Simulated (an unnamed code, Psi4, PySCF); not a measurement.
C6H12O at 18 levels of theory: results, times and hardware

C6H12O (SMILES C=COCCCC) has 19 atoms, and is taken here as neutral and with spin multiplicity 1. A run at the CCSD(T)/def2-TZVPP level (385 basis functions) took 31 s in the unnamed code, on one NVIDIA H100 GPU and 2 threads of an AMD EPYC 7R13 (Zen 3).

Neighbour distances: C–O 1.34 to 1.41 Å, C–C 1.33 to 1.52 Å, C–H 1.08 to 1.10 Å. Single points, computed with the unnamed code. Each run used one NVIDIA H100 GPU and 2 threads of an AMD EPYC 7R13 (Zen 3).

Method     Basis                       Energy (hartree)  Correlation energy (hartree)  HOMO–LUMO gap (eV)  Dipole (D)  Wall time  Notes
BLYP-D4    def2-TZVPP (385 functions)  −311.05917        –                             5.35                –           2.6 s
revPBE-D4  def2-TZVPP (385 functions)  −311.12273        –                             5.40                –           5.5 s
B97M-V     def2-TZVPP (385 functions)  −311.16241        –                             5.94                –           6.0 s
r²SCAN-D4  def2-TZVPP (385 functions)  −310.99393        –                             5.85                1.16        4.4 s      also forces
HSE06-D4   def2-TZVPP (385 functions)  −310.79561        –                             6.82                –           4.4 s
PBE0-D4    def2-TZVPP (385 functions)  −310.81471        –                             7.61                –           3.9 s
ωB97X-V    def2-TZVPP (385 functions)  −311.08642        –                             11.94               –           6.5 s
PBE-QIDH   def2-TZVPP (385 functions)  −310.75982        –                             –                   –           4.0 s      7 frozen orbitals
MP2        def2-QZVPP (759 functions)  −310.50575        −1.34353                      –                   –           7.0 s      7 frozen orbitals
RPA@PBE    def2-TZVPP (385 functions)  −311.15589        −2.07955                      –                   –           8.0 s      7 frozen orbitals
CCSD(T)    def2-TZVPP (385 functions)  −310.52484        −1.37711                      –                   –           31 s       7 frozen orbitals

No ratio to BLYP-D4/def2-TZVPP is drawn for the higher levels, because of different settings or a GPU on a shared host.

Another geometry was used too. Neighbour distances: C–O 1.34 to 1.42 Å, C–C 1.33 to 1.52 Å, C–H 1.08 to 1.10 Å. Single points, run with Psi4 1.11. Settings: def2-SVP (158 functions).

Method      Energy (hartree)  Correlation energy (hartree)  HOMO–LUMO gap (eV)  Dipole (D)  Hardware                                              Notes
revPBE      −310.73026        –                             5.51                0.88        1 thread, AMD EPYC 7B13 (Zen 3)
r²SCAN      −310.63703        –                             5.96                0.91        1 thread, Intel Xeon Platinum 8259CL (Cascade Lake)   also forces
HF          −308.80214        –                             14.21               0.87        1 thread, Intel Xeon Platinum 8581C (Emerald Rapids)  also forces
ωB97M-V     −310.66294        –                             12.28               0.83        1 thread, AMD EPYC 7B13 (Zen 3)
DSD-PBEP86  −310.15026        –                             –                   –           1 thread, Intel Xeon Platinum 8259CL (Cascade Lake)   7 frozen orbitals; density fitting for correlation
MP2         −309.82610        −1.02396                      –                   –           1 thread, Intel Xeon Platinum 8581C (Emerald Rapids)  7 frozen orbitals

No ratio to revPBE is drawn for the higher levels, because of different hardware or settings or possibly different loads on the hosts.

Neighbour distances: C–O 1.34 to 1.41 Å, C–C 1.33 to 1.52 Å, C–H 1.08 to 1.10 Å. NMR calculations, run with PySCF 2.14.0 (with in-house routines). Settings: pcSseg-2 (420 functions); density fitting. Each one ran with 2 threads of an Intel Xeon at 2.5 GHz.

Method   Mean C shielding (ppm)  Mean H shielding (ppm)  HOMO–LUMO gap (eV)
KT3      119.2                   29.02                   5.27
ωB97X-D  118.8                   29.03                   10.86

The CCSD(T)/def2-TZVPP run was launched with:
    dft run in.yaml --threads 2 --pin off --events-out ev --progress --plain --max-ram 32768MiB --backend cuda --devices 0, --max-vram 18GiB

Each time is the wall time of a single run on a host shared with other jobs, which makes it rough. Other jobs may have used the GPU too. The times of the unnamed code are those of a development build of December 2026. Unless noted, its times include a search for a lower state from other starts. Results belong to these settings; their convergence is not shown here.
